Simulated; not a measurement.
# CH4AlBr at 6 levels of theory: results, times and hardware

CH4AlBr has 7 atoms, and is taken here as neutral and with spin multiplicity 1. A run at the CCSD(T)/def2-TZVPP level (177 basis functions) finished in 49 s, on 2 threads of an Arm Neoverse V2.

Neighbour distances include: Al–Br 2.61 Å, C–Br 2.01 Å, Al–C 1.96 Å, Al–H 1.58 Å. Single points, run with an electronic-structure code. Settings: def2-TZVPP (177 functions). Hardware for each run: 2 threads of an Arm Neoverse V2.

| Method | Energy (hartree) | Correlation energy (hartree) | HOMO–LUMO gap (eV) | Wall time | Notes |
| --- | --- | --- | --- | --- | --- |
| PBE-D4 | −2856.52551 | – | – | 1.9 s |  |
| r²SCAN-D4 | −2857.03921 | – | – | 4.4 s |  |
| B3LYP-D4 | −2857.17149 | – | – | 2.9 s |  |
| PBE0-D4 | −2856.64588 | – | 6.99 | 2.9 s |  |
| ωB97M-V | −2856.91706 | – | – | 10 s |  |
| CCSD(T) | −2855.13020 | −0.58831 | – | 49 s | 15 frozen orbitals |

At the same numerical settings on the same kind of machine, r²SCAN-D4 took about 2.2 times as long as PBE-D4, ωB97M-V about 5.1 times and CCSD(T) about 25 times.

The CCSD(T) run was launched with `dft run in.yaml --threads 2 --pin off --events-out ev --progress --plain --max-ram 4352MiB`.

Each time is the wall time of a single run on a host shared with other jobs, which makes it rough. The program was a development build of December 2026, and later builds may differ in speed. Unless noted, its times include a search for a lower state from other starts. Results belong to these settings; their convergence is not shown here.
